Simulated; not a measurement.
# The cost of calculations on Al8N8

Al8N8 has 16 atoms, and is taken here with a charge of +1 and with spin multiplicity 2. A run at the PBE0-D4/def2-TZVP level (544 basis functions) took 20 s, on one NVIDIA H100 GPU and 2 threads of an AMD EPYC 7R13 (Zen 3). Every run below took under a minute.

Neighbour distances: Al–Al 2.58 to 2.70 Å, Al–N 1.79 to 2.06 Å. Single points, run with an electronic-structure code. Settings: def2-TZVP (544 functions); unrestricted; no search from other starts; density fitting. Each run used one NVIDIA H100 GPU and 2 threads of an AMD EPYC 7R13 (Zen 3).
- PBE-D4 (started from an earlier run): 14 s; energy −2376.17806 hartree
- HF (started from an earlier run): 9.6 s; energy −2371.19582 hartree
- PBE0-D4: 20 s; energy −2376.30108 hartree

No ratio to PBE-D4 is drawn for PBE0-D4, since the runs differ in settings. ⟨S²⟩ of the unrestricted determinant reaches 3.58, against 0.75 for a pure spin state.

The PBE0-D4 run was launched with `dft run in.yaml --threads 2 --pin off --events-out ev --progress --plain --max-ram 22528MiB --backend cuda --devices 0, --max-vram 18GiB`.

Times are wall-clock times, each measured once on a host shared with other jobs, which makes it rough. Other jobs may have used the GPU too. The times of the program are those of a development build of December 2026. Results belong to these settings; their convergence is not shown here.
